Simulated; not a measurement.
# CH3BeITe at 4 levels of theory: results, times and hardware

CH3BeITe has 7 atoms, and is taken here as neutral and with spin multiplicity 1. A run at the CCSD(T)/def2-SVP level (90 basis functions) took 42 s, on 1 thread of an AMD EPYC (Zen 3). Every run below took under a minute.

Neighbour distances include: Te–I 2.80 Å, Be–I 2.75 Å, Be–Te 2.29 Å, Be–C 1.68 Å. Single points, computed with an electronic-structure code. Settings: core potential. Hardware for each run: 1 thread of an AMD EPYC (Zen 3).
- PBE0 (def2-TZVPD, 204 functions; also forces): 32 s; energy −620.41930 hartree, HOMO–LUMO gap 3.19 eV, dipole 0.29 D
- MP2 (def2-TZVPP, 192 functions; 9 frozen orbitals): 24 s; energy −619.19901 hartree, correlation energy −1.20355 hartree
- CCSD(T) (def2-SVP, 90 functions; 9 frozen orbitals): 42 s; energy −618.36942 hartree, correlation energy −0.45757 hartree

No ratio to PBE0/def2-TZVPD is drawn for MP2/def2-TZVPP or CCSD(T)/def2-SVP, since the runs differ in settings.

Another geometry was used too. Neighbour distances include: Te–I 2.76 Å, Be–I 2.41 Å, Be–Te 2.27 Å, Be–C 1.73 Å. Single point, computed with an electronic-structure code. Settings: def2-SVP (90 functions); no search from other starts; core potential. r²SCAN-D4 took 7.2 s on 1 thread of an AMD EPYC (Zen 3). Result: energy −620.56720 hartree.

The CCSD(T)/def2-SVP run was launched with `dft run input.yaml --threads 1 --pin off --max-ram 2610MiB --events-out events.jsonl --progress --plain --runs-dir runs`.

Each time is the wall time of a single run on a host shared with other jobs, which makes it rough. The program was a development build of December 2026, and later builds may differ in speed. Unless noted, its times include a search for a lower state from other starts. Results belong to these settings; their convergence is not shown here.
